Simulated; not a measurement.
# CH6OSiZn: results and run times by method

CH6OSiZn (SMILES C[SiH2][O][ZnH]) has 10 atoms, and is taken here as neutral and with spin multiplicity 1. A run at the CCSD(T)/def2-TZVPP level (252 basis functions) finished in 9.0 s, on one NVIDIA H100 GPU and 2 threads of an AMD EPYC 7R13 (Zen 3). Every run below took under a minute.

Neighbour distances include: Zn–O 1.76 Å, Si–O 1.62 Å, Si–C 1.86 Å, Zn–H 1.51 Å. Single points, computed with an electronic-structure code.

| Method | Basis | Energy (hartree) | Correlation energy (hartree) | HOMO–LUMO gap (eV) | Dipole (D) | Wall time | Hardware | Notes |
| --- | --- | --- | --- | --- | --- | --- | --- | --- |
| LDA | def2-TZVPP (252 functions) | −2180.95278 | – | 5.28 | – | 1.8 s | 2 threads, AMD EPYC 7R13 (Zen 3) |  |
| BLYP-D4 | def2-TZVPP (252 functions) | −2186.01013 | – | 5.34 | – | 3.0 s | 2 threads, AMD EPYC 7R13 (Zen 3) |  |
| B97M-V | def2-TZVPP (252 functions) | −2185.50523 | – | 5.80 | – | 12 s | 2 threads, AMD EPYC 7R13 (Zen 3) |  |
| r²SCAN-D4 | def2-TZVPP (252 functions) | −2185.85280 | – | 6.07 | 1.17 | 6.5 s | 2 threads, AMD EPYC 7R13 (Zen 3) | also forces |
| HSE06-D4 | def2-TZVPP (252 functions) | −2185.43651 | – | 6.81 | – | 5.5 s | 2 threads, AMD EPYC 7R13 (Zen 3) |  |
| PBE0-D4 | def2-TZVPP (252 functions) | −2185.45149 | – | 7.57 | – | 4.6 s | 2 threads, AMD EPYC 7R13 (Zen 3) |  |
| r²SCAN0-D4 | def2-TZVPP (252 functions) | −2185.79589 | – | 8.04 | – | 7.5 s | 2 threads, AMD EPYC 7R13 (Zen 3) |  |
| B2PLYP | def2-TZVPP (252 functions) | −2185.46611 | – | – | – | 7.5 s | 2 threads, AMD EPYC 7R13 (Zen 3) | 16 frozen orbitals |
| MP2 | def2-QZVPP (464 functions) | −2184.27885 | −1.13082 | – | – | 8.0 s | 1 × NVIDIA H100 + 2 threads, AMD EPYC 7R13 (Zen 3) | 16 frozen orbitals |
| RPA@PBE | def2-TZVPP (252 functions) | −2184.57640 | −1.56506 | – | – | 7.0 s | 2 threads, AMD EPYC 7R13 (Zen 3) | 16 frozen orbitals |
| CCSD(T) | def2-TZVPP (252 functions) | −2184.16706 | −1.07659 | – | – | 9.0 s | 1 × NVIDIA H100 + 2 threads, AMD EPYC 7R13 (Zen 3) | 16 frozen orbitals |

On like hardware and at like settings, PBE0-D4/def2-TZVPP took about 2.6 times as long as LDA/def2-TZVPP, B2PLYP/def2-TZVPP about 4.3 times and RPA@PBE/def2-TZVPP about 4.0 times. No ratio to LDA/def2-TZVPP is drawn for r²SCAN-D4/def2-TZVPP, MP2/def2-QZVPP or CCSD(T)/def2-TZVPP, since the runs differ in hardware or settings.

The CCSD(T)/def2-TZVPP run was launched with `dft run in.yaml --threads 2 --pin off --events-out ev --progress --plain --max-ram 32768MiB --backend cuda --devices 0, --max-vram 18GiB`.

Times are wall-clock times, each measured once on a shared host, where other jobs can slow it. Other jobs may have used the GPU too. The program was a development build of December 2026, and later builds may differ in speed. Unless noted, its times include a search for a lower state from other starts. Results belong to these settings; their convergence is not shown here.
